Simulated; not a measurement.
# C2H6BO at 11 levels of theory: results, times and hardware

C2H6BO (SMILES CC[B]O) has 10 atoms, and is taken here as neutral and with spin multiplicity 2. A run at the CCSD(T)/def2-TZVPP level (208 basis functions) took 2.8 min, on 4 threads of an Arm Neoverse V2. Every run below took under five minutes.

Neighbour distances include: B–O 1.34 Å, C–C 1.52 Å, B–C 1.56 Å, O–H 0.96 Å. Single points, computed with an electronic-structure code. Settings: unrestricted. Hardware for each run: 4 threads of an Arm Neoverse V2.

| Method | Basis | Energy (hartree) | Correlation energy (hartree) | Dipole (D) | Wall time | Notes |
| --- | --- | --- | --- | --- | --- | --- |
| LDA | def2-TZVPP (208 functions) | −178.36260 | – | – | 1.1 s |  |
| revPBE-D4 | def2-TZVPP (208 functions) | −179.91389 | – | – | 2.0 s |  |
| B97M-V | def2-TZVPP (208 functions) | −179.93966 | – | – | 8.5 s |  |
| r²SCAN-D4 | def2-TZVPP (208 functions) | −179.84962 | – | 0.74 | 4.5 s | also forces |
| HSE06-D4 | def2-TZVPP (208 functions) | −179.72996 | – | – | 2.8 s |  |
| PBE0-D4 | def2-TZVPP (208 functions) | −179.74066 | – | – | 2.6 s |  |
| r²SCANh-D4 | def2-TZVPP (208 functions) | −179.84246 | – | – | 4.7 s |  |
| B2PLYP | def2-TZVPP (208 functions) | −179.79862 | – | – | 4.1 s | 4 frozen orbitals |
| MP2 | def2-QZVPP (408 functions) | −179.56927 | −0.71293 | – | 16 s | 4 frozen orbitals |
| RPA@PBE | def2-TZVPP (208 functions) | −179.91934 | −1.11075 | – | 4.2 s | 4 frozen orbitals |
| CCSD(T) | def2-TZVPP (208 functions) | −179.57498 | −0.72728 | – | 2.8 min | 4 frozen orbitals |

No ratio to LDA/def2-TZVPP is drawn for the higher levels, because of different settings or searches for a lower state.

The CCSD(T)/def2-TZVPP run was launched with `dft run in.yaml --threads 4 --pin off --events-out ev --progress --plain --max-ram 10444MiB`.

Each time is the wall time of a single run on a host shared with other jobs, which makes it rough. The program was a development build of December 2026, and later builds may differ in speed. Unless noted, its times include a search for a lower state from other starts. Results belong to these settings; their convergence is not shown here.
